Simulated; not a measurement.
# The cost of calculations on FeGe10

FeGe10 has 11 atoms, and is taken here as neutral and with spin multiplicity 1. A run at the RPA@PBE/def2-TZVP level (525 basis functions) finished in 64 s, on one NVIDIA H100 GPU and 2 threads of an AMD EPYC 7R13 (Zen 3), building on an earlier run.

Neighbour distances: Ge–Ge 2.45 to 2.87 Å, Fe–Ge 2.34 to 2.88 Å. Single points, run with an electronic-structure code. Settings: no search from other starts.

| Method | Basis | Energy (hartree) | Correlation energy (hartree) | HOMO–LUMO gap (eV) | Dipole (D) | Wall time | Hardware | Notes |
| --- | --- | --- | --- | --- | --- | --- | --- | --- |
| PBE-D4 | def2-TZVP (525 functions) | −22030.83237 | – | 0.52 | 0.90 | 9.0 s | 1 × NVIDIA H100 + 2 threads, AMD EPYC 7R13 (Zen 3) | density fitting; started from an earlier run; also forces |
| r²SCAN-D4 | def2-TZVP (525 functions) | −22033.98761 | – | 0.73 | – | 9.0 s | 1 × NVIDIA H100 + 2 threads, AMD EPYC 7R13 (Zen 3) | density fitting; started from an earlier run |
| HF | STO-3G (198 functions) | −21766.26078 | – | 5.44 | – | 1.8 min | 2 threads, AMD EPYC 7R13 (Zen 3) |  |
| PBE0-D4 | def2-TZVP (525 functions) | −22031.22834 | – | 2.44 | – | 14 s | 1 × NVIDIA H100 + 2 threads, AMD EPYC 7R13 (Zen 3) | density fitting; started from an earlier run |
| MP2 | def2-TZVP (525 functions) | −22019.21173 | −3.28927 | – | – | 79 s | 1 × NVIDIA H100 + 2 threads, AMD EPYC 7R13 (Zen 3) | 95 frozen orbitals; started from an earlier run |
| RPA@PBE | def2-TZVP (525 functions) | −22020.16662 | −4.61866 | – | – | 64 s | 1 × NVIDIA H100 + 2 threads, AMD EPYC 7R13 (Zen 3) | 95 frozen orbitals; started from an earlier run |

No ratio to PBE-D4/def2-TZVP is drawn for the higher levels, since the runs differ in settings.

The RPA@PBE/def2-TZVP run was launched with `dft run in.yaml --threads 2 --pin off --events-out ev --progress --plain --max-ram 32768MiB --backend cuda --devices 0, --max-vram 18GiB`.

Times are wall-clock times, each measured once on a shared host, where other jobs can slow it. Other jobs may have used the GPU too. The times of the program are those of a development build of December 2026. The results hold for the settings shown, and need not be converged.
